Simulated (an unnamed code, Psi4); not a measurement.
# AlSiNH8: results and run times by method

AlSiNH8 has 11 atoms, and is taken here with a charge of −1 and with spin multiplicity 2. A run at the B3LYP/def2-SVPD level (132 basis functions) finished in 16 s in Psi4, on 1 thread of an AMD EPYC 9R45 (Zen 5).

Neighbour distances include: Si–N 1.82 Å, Al–N 2.11 Å, Si–H 1.48 to 1.49 Å, Al–H 1.60 Å. Single point, computed with Psi4 1.11. Settings: def2-SVPD (132 functions); unrestricted; density fitting. B3LYP took 16 s on 1 thread of an AMD EPYC 9R45 (Zen 5). Result: energy −591.32630 hartree.

The highest filled level lies above zero in at least one run, where the extra charge is then held only by the finite basis.

Another geometry was used too. Neighbour distances include: Si–N 1.96 Å, Al–N 2.00 Å, Si–H 1.53 to 1.59 Å, Al–H 1.61 to 1.63 Å. Single point, computed with the unnamed code. Settings: def2-SVP (90 functions); unrestricted; HF. Result: energy −589.72434 hartree.

The B3LYP/def2-SVPD run was launched with `python run.py`.

Times are wall-clock times, each measured once on a shared host, where other jobs can slow it. The results hold for the settings shown, and need not be converged.
